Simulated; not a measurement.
# CHS2Si at 2 levels of theory: results, times and hardware

CHS2Si (SMILES C1=[Si]=[S+]S1) has 5 atoms, and is taken here with a charge of +1 and with spin multiplicity 1. A run at the r²SCAN-D4/def2-SVP level (73 basis functions) needed 3.6 s, on 1 thread of an Intel Xeon at 2.5 GHz (Skylake/Cascade Lake). Every run below took under ten seconds.

Neighbour distances include: S–S 2.00 Å, Si–S 2.43 Å, C–S 1.66 Å, Si–C 1.91 Å. Single points, computed with an electronic-structure code. Each run used 1 thread of an Intel Xeon at 2.5 GHz (Skylake/Cascade Lake).
- r²SCAN-D4 (def2-SVP, 73 functions; no search from other starts): 3.6 s; energy −1123.74663 hartree
- HF (STO-3G, 33 functions): 1.1 s; energy −1109.67664 hartree

No cost ratio is given, since the runs differ in settings.

The r²SCAN-D4/def2-SVP run was launched with `dft run input.yaml --threads 1 --pin off --max-ram 2610MiB --events-out events.jsonl --progress --plain --runs-dir runs`.

Times are wall-clock times, each measured once on a host shared with other jobs, which makes it rough. The times of the program are those of a development build of December 2026. Unless noted, its times include a search for a lower state from other starts. Results belong to these settings; their convergence is not shown here.
